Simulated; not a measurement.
# The cost of calculations on CH4ClGaSi

CH4ClGaSi (SMILES C[SiH](Cl)[Ga]) has 8 atoms, and is taken here as neutral and with spin multiplicity 1. A run at the CCSD(T)/def2-SVP level (102 basis functions) took 5.7 s, on 2 threads of an Arm Neoverse V2. Every run below took under ten seconds.

Neighbour distances include: Ga–Si 2.64 Å, Si–Cl 2.26 Å, Si–C 1.91 Å, Si–H 1.52 Å. Single points, computed with an electronic-structure code. Hardware for each run: 2 threads of an Arm Neoverse V2.

| Method | Basis | Energy (hartree) | Correlation energy (hartree) | Wall time | Notes |
| --- | --- | --- | --- | --- | --- |
| MP2 | def2-TZVPP (219 functions) | −2712.64515 | −0.68921 | 5.1 s | 20 frozen orbitals |
| CCSD(T) | def2-SVP (102 functions) | −2712.02751 | −0.62348 | 5.7 s | 20 frozen orbitals |

No ratio is drawn from the two times, since the runs differ in settings.

The CCSD(T)/def2-SVP run was launched with `dft run input.yaml --threads 2 --pin off --max-ram 4350MiB --events-out events.jsonl --progress --plain --runs-dir runs`.

Times are wall-clock times, each measured once on a host shared with other jobs, which makes it rough. The program was a development build of December 2026, and later builds may differ in speed. Unless noted, its times include a search for a lower state from other starts. Results belong to these settings; their convergence is not shown here.
